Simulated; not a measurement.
# SmSI: results and run times by method

The system is a crystal of composition SmSI. A run at the r²SCAN level (6 atoms, 5×5×5 k mesh) took 19 s, on 8 threads of an Arm Neoverse V1. Every run below took under a minute.

Cell: 6 atoms, space group R-3m, edges of 11.189 Å, angles of 23.4°, 32.46 Å³ per atom. Single points with forces, stress and populations, computed with an electronic-structure code. Settings: a 5×5×5 k mesh; no spin polarisation.
- LDA+U (plane waves to 420 eV with PAW; U = 4 eV on Sm): 21 s on 4 threads of an Arm Neoverse V2; no gap, pressure −0.4 GPa, largest force 1.317 eV/Å
- PBEsol+U (plane waves to 420 eV with PAW; U = 3 eV on Sm): 17 s on 4 threads of an Arm Neoverse V2; no gap, pressure 0.6 GPa, largest force 1.456 eV/Å
- r²SCAN (plane waves to 500 eV with PAW): 19 s on 8 threads of an Arm Neoverse V1; no gap, pressure 2.0 GPa, largest force 1.836 eV/Å

No ratio to LDA+U is drawn for r²SCAN, since the runs differ in hardware and settings. The forces show that the atoms are well away from equilibrium.

The r²SCAN run was launched with `dft run input.yaml --threads 8 --pin off --max-ram 12288MiB --backend cpu --events-out ev --progress --plain --runs-dir out`.

Times are wall-clock times, each measured once on a host shared with other jobs, which makes it rough. The program was a development build of December 2026, and later builds may differ in speed. Results belong to these settings; their convergence is not shown here.
